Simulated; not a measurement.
Timings for SiH3SO: PBE, CCSD(T) and more

SiH3SO (SMILES OS[SiH2+]) has 6 atoms, and is taken here with a charge of +1 and with spin multiplicity 1. A run at the CCSD(T)/def2-TZVPP level (157 basis functions) finished in 6.0 s, on 2 threads of an AMD EPYC 9R45 (Zen 5). Every run below took under ten seconds.

Neighbour distances: Si–S 2.04 Å, S–O 1.63 Å, Si–H 1.47 Å, O–H 0.97 Å. Single points, computed with an electronic-structure code. Settings: def2-TZVPP (157 functions). Each run used 2 threads of an AMD EPYC 9R45 (Zen 5).

Method     Energy (hartree)  Correlation energy (hartree)  HOMO–LUMO gap (eV)  Wall time  Notes
PBE-D4     −764.05436        –                             –                   0.55 s
r²SCAN-D4  −764.35431        –                             –                   1.1 s
B3LYP-D4   −764.49124        –                             –                   0.80 s
PBE0-D4    −764.10584        –                             5.02                0.70 s
ωB97M-V    −764.37708        –                             –                   2.1 s
CCSD(T)    −763.39464        −0.56822                      –                   6.0 s      11 frozen orbitals

At the same numerical settings on the same kind of machine, ωB97M-V took about 2.0 times as long as r²SCAN-D4, and CCSD(T) about 5.5 times. No ratio to r²SCAN-D4 is drawn for B3LYP-D4 or PBE0-D4, because of a very short run.

The CCSD(T) run was launched with:
    dft run in.yaml --threads 2 --pin off --events-out ev --progress --plain --max-ram 4352MiB

Each time is the wall time of a single run on a shared host, where other jobs can slow it. The program was a development build of December 2026, and later builds may differ in speed. Unless noted, its times include a search for a lower state from other starts. The results hold for the settings shown, and need not be converged.
